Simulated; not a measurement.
# C6H6ClNO: results and run times by method

C6H6ClNO (SMILES COc1cccnc1Cl) has 15 atoms, and is taken here as neutral and with spin multiplicity 1. A run at the r²SCAN-D4/def2-SVP level (160 basis functions) finished in 5.7 s, on 2 threads of an Arm Neoverse V1. Every run below took under ten seconds.

Neighbour distances include: C–Cl 1.72 Å, C–O 1.35 to 1.41 Å, C–N 1.31 to 1.33 Å, C–C 1.38 to 1.41 Å. Single points, computed with an electronic-structure code. Each run used 2 threads of an Arm Neoverse V1.
- r²SCAN-D4 (def2-SVP, 160 functions; no search from other starts): 5.7 s; energy −821.76794 hartree, HOMO–LUMO gap 4.32 eV
- HF (STO-3G, 55 functions): 0.51 s; energy −810.05220 hartree

No ratio is drawn from the two times, since the runs differ in settings.

The r²SCAN-D4/def2-SVP run was launched with `dft run input.yaml --threads 2 --pin off --max-ram 5220MiB --events-out events.jsonl --progress --plain --runs-dir runs`.

Each time is the wall time of a single run on a shared host, where other jobs can slow it. The program was a development build of December 2026, and later builds may differ in speed. Unless noted, its times include a search for a lower state from other starts. Results belong to these settings; their convergence is not shown here.
